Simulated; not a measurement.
# GdLaAl4: results and run times by method

The system is a periodic cell of composition GdLaAl4. A run at the r²SCAN level (24 atoms, 3×3×3 k mesh) took 22 s, on 8 threads of an Intel Xeon 6975P-C (Granite Rapids). Every run below took under a minute.

Cell: 24 atoms, space group F-43m, edges of 7.954 Å, angles of 90°, 20.97 Å³ per atom. Single point with forces, stress and populations, run with an electronic-structure code. Settings: plane waves to 420 eV with PAW; a 4×4×4 k mesh; spin-polarised. PBEsol took 43 s on 8 threads of an Arm Neoverse V1. Result: no gap, pressure 0.0 GPa, largest force 0.018 eV/Å, net moment 30.77 μB.

Another cell: 24 atoms, space group F-43m, edges of 8.020 Å, angles of 90°, 21.49 Å³ per atom. Single point with forces, stress and populations, computed with an electronic-structure code. Settings: plane waves to 500 eV with PAW; a 3×3×3 k mesh; spin-polarised. r²SCAN took 22 s on 8 threads of an Intel Xeon 6975P-C (Granite Rapids). Result: no gap, pressure 0.0 GPa, largest force 0.022 eV/Å, net moment 29.95 μB.

The r²SCAN run was launched with `dft run input.yaml --threads 8 --pin off --max-ram 14336MiB --backend cpu --events-out ev --progress --plain --runs-dir out`.

Each time is the wall time of a single run on a host shared with other jobs, which makes it rough. The times of the program are those of a development build of December 2026. Some runs may not have reached the lowest state. The results hold for the settings shown, and need not be converged.
